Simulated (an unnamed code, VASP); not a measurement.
# The cost of calculations on Ba2AlH7

The system is a periodic cell of composition Ba2AlH7. A run at the r²SCAN level (40 atoms, 4×4×4 k mesh) finished in 4.7 min in the unnamed code, on 1 thread of an Arm Neoverse V2.

Cell: 40 atoms, space group C2/c, edges of 8.801, 8.801 and 8.561 Å, angles of 109.9°, 109.9° and 71.6°, 14.27 Å³ per atom. Single points with forces, stress, populations and field gradients, computed with the unnamed code. Settings: a 4×4×4 k mesh; no spin polarisation. Each run used 1 thread of an Arm Neoverse V2.

| Method | Basis | Gap (eV) | Pressure (GPa) | Largest force (eV/Å) | Wall time | Notes |
| --- | --- | --- | --- | --- | --- | --- |
| PBE | PAW, 420 eV | 3.05 | −0.1 | 0.143 | 2.2 min |  |
| r²SCAN | PAW, 500 eV | 3.48 | −0.4 | 0.037 | 4.7 min | also fields on a grid |

No cost ratio is given, since the runs differ in settings.

Another cell: 40 atoms, space group C2/c, edges of 8.766, 8.766 and 8.509 Å, angles of 109.8°, 109.8° and 71.4°, 14.09 Å³ per atom. Single point with forces, stress and field gradients, run with VASP 6.6.1. Settings: plane waves to 440 eV with PAW (Al, Ba_sv, H); a 4×4×4 k mesh; no spin polarisation. r²SCAN result: gap 3.43 eV, pressure −0.1 GPa, largest force 0.140 eV/Å.

The r²SCAN (unnamed code) run was launched with `dft run input.yaml --threads 1 --pin off --max-ram 2560MiB --backend cpu --events-out ev --progress --plain --runs-dir out`.

Each time is the wall time of a single run on a host shared with other jobs, which makes it rough. The times of the unnamed code are those of a development build of December 2026. Gaps are read on the k mesh, which can miss the band edges. The results hold for the settings shown, and need not be converged.
